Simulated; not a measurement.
# Ru3Co2Al5: results and run times by method

The system is a crystal of composition Ru3Co2Al5. A run at the r²SCAN level (10 atoms, 12×12×4 k mesh) took 2.5 min, on 4 threads of an Intel Xeon at 2.5 GHz (Skylake/Cascade Lake). Every run below took under five minutes.

Cell: 10 atoms, space group P4/mmm, edges of 2.952, 2.952 and 14.735 Å, angles of 90°, 12.84 Å³ per atom. Single points with forces and stress, computed with an electronic-structure code. Settings: no spin polarisation. Each run used 4 threads of an Intel Xeon at 2.5 GHz (Skylake/Cascade Lake).

| Method | Basis | k mesh | Gap (eV) | Pressure (GPa) | Largest force (eV/Å) | Wall time | Notes |
| --- | --- | --- | --- | --- | --- | --- | --- |
| PBE | PAW, 420 eV | 8×8×2 | none | 0.3 | 0.121 | 8.0 s |  |
| r²SCAN | PAW, 500 eV | 12×12×4 | none | −4.9 | 0.089 | 2.5 min | also bands on a path, DOS, Bader charges, populations and fields on a grid |

No ratio is drawn from the two times, since the runs differ in settings.

The r²SCAN run was launched with `dft run input.yaml --threads 4 --pin off --max-ram 8192MiB --backend cpu --events-out ev --progress --plain --runs-dir out`.

Each time is the wall time of a single run on a shared host, where other jobs can slow it. The times of the program are those of a development build of December 2026. Results belong to these settings; their convergence is not shown here.
